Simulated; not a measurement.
# Timings for Ge24H32: PBE, PBE0 and more

Ge24H32 has 56 atoms, and is taken here with a charge of +1 and with spin multiplicity 2. A run at the PBE0-D4/def2-SVP level (928 basis functions) needed 49 s, on one NVIDIA H100 GPU and 11 threads of an AMD EPYC 7R13 (Zen 3). Every run below took under a minute.

Neighbour distances: Ge–Ge 2.43 to 2.44 Å, Ge–H 1.54 to 1.55 Å. Single points, run with an electronic-structure code. Settings: def2-SVP (928 functions); unrestricted; no search from other starts; density fitting. Each run used one NVIDIA H100 GPU and 11 threads of an AMD EPYC 7R13 (Zen 3).

| Method | Energy (hartree) | Wall time | Notes |
| --- | --- | --- | --- |
| PBE-D4 | −49853.91231 | 16 s | started from an earlier run |
| BHLYP-D4 | −49861.02454 | 57 s | started from an earlier run |
| PBE0-D4 | −49855.25554 | 49 s |  |

No ratio to PBE-D4 is drawn for BHLYP-D4 or PBE0-D4, because of different settings or a start from an earlier run.

The PBE0-D4 run was launched with `dft run in.yaml --threads 11 --pin off --events-out ev --progress --plain --max-ram 110592MiB --backend cuda --devices 0, --max-vram 75GiB`.

Each time is the wall time of a single run on a host shared with other jobs, which makes it rough. The times of the program are those of a development build of December 2026. The results hold for the settings shown, and need not be converged.
